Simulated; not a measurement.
# What HF and r²SCAN cost for Al2SiH2OCl

Al2SiH2OCl has 7 atoms, and is taken here as neutral and with spin multiplicity 2. A run at the r²SCAN-D4/def2-SVP level (96 basis functions) needed 5.4 s, on 2 threads of an Intel Xeon Platinum 8259CL (Cascade Lake). Every run below took under ten seconds.

Neighbour distances: Al–Cl 2.03 Å, Al–Si 2.41 to 2.59 Å, Al–O 1.68 to 1.71 Å, Al–H 1.54 to 1.55 Å. Single points, computed with an electronic-structure code. Settings: unrestricted. Each run used 2 threads of an Intel Xeon Platinum 8259CL (Cascade Lake).

| Method | Basis | Energy (hartree) | Wall time | Notes |
| --- | --- | --- | --- | --- |
| r²SCAN-D4 | def2-SVP (96 functions) | −1310.45604 | 5.4 s | no search from other starts |
| HF | STO-3G (43 functions) | −1293.26585 | 4.2 s |  |

No ratio is drawn from the two times, since the runs differ in settings. ⟨S²⟩ of the unrestricted determinant reaches 1.43, against 0.75 for a pure spin state.

The r²SCAN-D4/def2-SVP run was launched with `dft run input.yaml --threads 2 --pin off --max-ram 4350MiB --events-out events.jsonl --progress --plain --runs-dir runs`.

Times are wall-clock times, each measured once on a host shared with other jobs, which makes it rough. The program was a development build of December 2026, and later builds may differ in speed. Unless noted, its times include a search for a lower state from other starts. Results belong to these settings; their convergence is not shown here.
